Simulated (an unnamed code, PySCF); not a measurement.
Timings for GeF2: PBE, CCSD(T) and more

GeF2 has 3 atoms, and is taken here with a charge of −1 and with spin multiplicity 2. A run at the CCSD(T)/def2-TZVPPD level (134 basis functions) finished in 12 s in the unnamed code, on 4 threads of an Arm Neoverse V1, building on an earlier run.

Neighbour distances: Ge–F 1.87 Å. Single points, run with the unnamed code. Settings: unrestricted; no search from other starts. Hardware for each run: 4 threads of an Arm Neoverse V1.

Method     Basis                        Energy (hartree)  Correlation energy (hartree)  Wall time  Notes
LDA        def2-TZVPD (134 functions)   −2272.47143       –                             0.70 s     started from an earlier run
PBE-D4     def2-TZVPD (134 functions)   −2276.39678       –                             1.2 s      started from an earlier run
B97M-V     def2-TZVPD (134 functions)   −2276.42184       –                             4.3 s      started from an earlier run
r²SCAN-D4  def2-TZVPD (134 functions)   −2276.80012       –                             3.1 s      started from an earlier run
HF         STO-3G (28 functions)        −2247.62478       –                             0.10 s
HSE06-D4   def2-TZVPD (134 functions)   −2276.43011       –                             1.8 s      started from an earlier run
PBE0-D4    def2-TZVPD (134 functions)   −2276.43763       –                             1.8 s      started from an earlier run
B2PLYP     def2-TZVPD (134 functions)   −2276.42387       –                             2.4 s      11 frozen orbitals; started from an earlier run
MP2        def2-TZVPD (134 functions)   −2275.17232       −0.74594                      1.1 s      11 frozen orbitals; started from an earlier run
RPA@PBE    def2-TZVPD (134 functions)   −2275.48506       −1.11840                      1.9 s      11 frozen orbitals; started from an earlier run
CCSD(T)    def2-TZVPPD (134 functions)  −2275.19564       −0.76926                      12 s       11 frozen orbitals; started from an earlier run

No ratio to PBE-D4/def2-TZVPD is drawn for the higher levels, because of different settings or a start from an earlier run. The highest filled level lies above zero in at least one run, where the extra charge is then held only by the finite basis.

Another geometry was used too. Neighbour distances: Ge–F 1.84 Å. Single points, computed with PySCF 2.14.0. Settings: def2-TZVPPD (134 functions); unrestricted; density fitting. Each run used 1 thread of an Intel Xeon at 2.5 GHz (Skylake/Cascade Lake).

Method     Energy (hartree)  Notes
PBE-D4     −2276.39622
r²SCAN-D4  −2276.80086
B3LYP-D4   −2276.94505
PBE-QIDH   −2276.02979       16 frozen orbitals

The highest filled level lies above zero in at least one run, where the extra charge is then held only by the finite basis.

The CCSD(T)/def2-TZVPPD run was launched with:
    dft run in.yaml --threads 4 --pin off --events-out ev --progress --plain --max-ram 3916MiB

Each time is the wall time of a single run on a host shared with other jobs, which makes it rough. The unnamed code was a development build of December 2026, and later builds may differ in speed. The results hold for the settings shown, and need not be converged.
